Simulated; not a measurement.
# C10HCo3O9 at 4 levels of theory: results, times and hardware

C10HCo3O9 has 23 atoms, and is taken here as neutral and with spin multiplicity 3, which need not be its ground state. A run at the PBE0-D4/def2-TZVP level (730 basis functions) took 20 s, on one NVIDIA H100 GPU and 2 threads of an AMD EPYC 7R13 (Zen 3).

Neighbour distances: Co–Co 2.47 Å, Co–C 1.76 to 1.95 Å, C–O 1.15 to 1.17 Å, C–H 1.10 Å. Single points, run with an electronic-structure code. Settings: unrestricted; density fitting. Hardware for each run: one NVIDIA H100 GPU and 2 threads of an AMD EPYC 7R13 (Zen 3).

| Method | Basis | Energy (hartree) | Wall time | Notes |
| --- | --- | --- | --- | --- |
| PBE-D4 | def2-TZVP (730 functions) | −5205.98772 | 17 s | no search from other starts; started from an earlier run |
| r²SCAN-D4 | def2-TZVP (730 functions) | −5207.16174 | 31 s | no search from other starts; started from an earlier run |
| B3LYP-D3(BJ) | 6-31G (254 functions) | −5206.31742 | 21 s |  |
| PBE0-D4 | def2-TZVP (730 functions) | −5205.70243 | 20 s | no search from other starts |

No ratio to PBE-D4/def2-TZVP is drawn for r²SCAN-D4/def2-TZVP, B3LYP-D3(BJ)/6-31G or PBE0-D4/def2-TZVP, because of different settings or a start from an earlier run.

The PBE0-D4/def2-TZVP run was launched with `dft run in.yaml --threads 2 --pin off --events-out ev --progress --plain --max-ram 32768MiB --backend cuda --devices 0, --max-vram 18GiB`.

Each time is the wall time of a single run on a host shared with other jobs, which makes it rough. Other jobs may have used the GPU too. The times of the program are those of a development build of December 2026. Unless noted, its times include a search for a lower state from other starts. Results belong to these settings; their convergence is not shown here.
